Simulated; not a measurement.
# How long does r²SCAN take for AlB2N3?

The system is a crystal of composition AlB2N3. A relaxation of cell and atoms at the r²SCAN level (12 atoms, 6×6×6 k mesh) took 76 s, on 2 threads of a virtual AMD Turin (Zen 5). Every run below took under five minutes.

Starting cell: 12 atoms, space group Cmc2_1, edges of 4.465, 4.731 and 4.731 Å, angles of 120°, 90° and 90°, 7.21 Å³ per atom. Relaxation of cell and atoms, computed with an electronic-structure code. Settings: plane waves to 500 eV with PAW; a 6×6×6 k mesh; no spin polarisation. r²SCAN took 76 s on 2 threads of a virtual AMD Turin (Zen 5). Result: relaxed volume 7.19 Å³/atom, gap 5.54 eV.

Starting cell: 12 atoms, space group Cmc2_1, edges of 4.489, 4.757 and 4.757 Å, angles of 120°, 90° and 90°, 7.33 Å³ per atom. Relaxation of cell and atoms, run with an electronic-structure code. Settings: plane waves to 420 eV with PAW; a 6×6×6 k mesh; no spin polarisation. PBE took 1.8 min on 2 threads of an Intel Xeon Platinum 8259CL (Cascade Lake). Result: relaxed volume 7.30 Å³/atom, gap 4.98 eV.

The r²SCAN run was launched with `dft run input.yaml --threads 2 --pin off --max-ram 5120MiB --backend cpu --events-out ev --progress --plain --runs-dir out`.

Times are wall-clock times, each measured once on a host shared with other jobs, which makes it rough. The times of the program are those of a development build of December 2026. Gaps are read on the k mesh, which can miss the band edges. The results hold for the settings shown, and need not be converged.
